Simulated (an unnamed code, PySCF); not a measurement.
CH7FOSi2: results and run times by method

CH7FOSi2 (SMILES C[SiH2]O[SiH2]F) has 12 atoms, and is taken here as neutral and with spin multiplicity 1. A run at the CCSD(T)/def2-TZVPP level (275 basis functions) needed 6.1 min in the unnamed code, on 4 threads of an Arm Neoverse N1. Every run below took under ten minutes.

Neighbour distances include: Si–F 1.60 Å, Si–O 1.61 to 1.65 Å, Si–C 1.86 Å, Si–H 1.48 to 1.49 Å. Single points, run with the unnamed code. Each one ran with 4 threads of an Arm Neoverse N1.

Method     Basis                       Energy (hartree)  Correlation energy (hartree)  HOMO–LUMO gap (eV)  Dipole (D)  Wall time  Notes
LDA        def2-TZVPP (275 functions)  −792.74155        –                             6.64                –           2.3 s
revPBE-D4  def2-TZVPP (275 functions)  −796.47083        –                             6.97                –           3.8 s
B97M-V     def2-TZVPP (275 functions)  −796.44914        –                             7.50                –           17 s
r²SCAN-D4  def2-TZVPP (275 functions)  −796.49998        –                             7.65                0.86        9.5 s      also forces
HSE06-D4   def2-TZVPP (275 functions)  −796.16017        –                             8.39                –           6.5 s
LC-ωPBE    def2-TZVPP (275 functions)  −796.35252        –                             14.12               –           4.7 s
PBE0-D4    def2-TZVPP (275 functions)  −796.18423        –                             9.17                –           6.0 s
B2PLYP     def2-TZVPP (275 functions)  −796.27631        –                             –                   –           10 s       13 frozen orbitals
MP2        def2-QZVPP (521 functions)  −795.42666        −0.97985                      –                   –           42 s       13 frozen orbitals
RPA@PBE    def2-TZVPP (275 functions)  −795.84937        −1.50076                      –                   –           10 s       13 frozen orbitals
CCSD(T)    def2-TZVPP (275 functions)  −795.39889        −0.98208                      –                   –           6.1 min    13 frozen orbitals

At the same numerical settings on the same kind of machine, B2PLYP/def2-TZVPP took about 4.3 times as long as LDA/def2-TZVPP, RPA@PBE/def2-TZVPP about 4.3 times and CCSD(T)/def2-TZVPP about 160 times. No ratio to LDA/def2-TZVPP is drawn for r²SCAN-D4/def2-TZVPP or MP2/def2-QZVPP, since the runs differ in settings.

Another geometry was used too. Neighbour distances include: Si–F 1.63 Å, Si–O 1.64 to 1.67 Å, Si–C 1.87 Å, Si–H 1.48 to 1.49 Å. NMR calculations, run with PySCF 2.14.0 (with in-house routines). Settings: pcSseg-2 (292 functions); density fitting. Hardware for each run: 1 thread of an Arm Neoverse V1.

Method  Mean C shielding (ppm)  Mean H shielding (ppm)  HOMO–LUMO gap (eV)
PBE     179.3                   27.89                   6.62
B3LYP   179.2                   28.29                   8.46

The CCSD(T)/def2-TZVPP run was launched with:
    dft run in.yaml --threads 4 --pin off --events-out ev --progress --plain --max-ram 10444MiB

Each time is the wall time of a single run on a host shared with other jobs, which makes it rough. The times of the unnamed code are those of a development build of December 2026. Unless noted, its times include a search for a lower state from other starts. The results hold for the settings shown, and need not be converged.
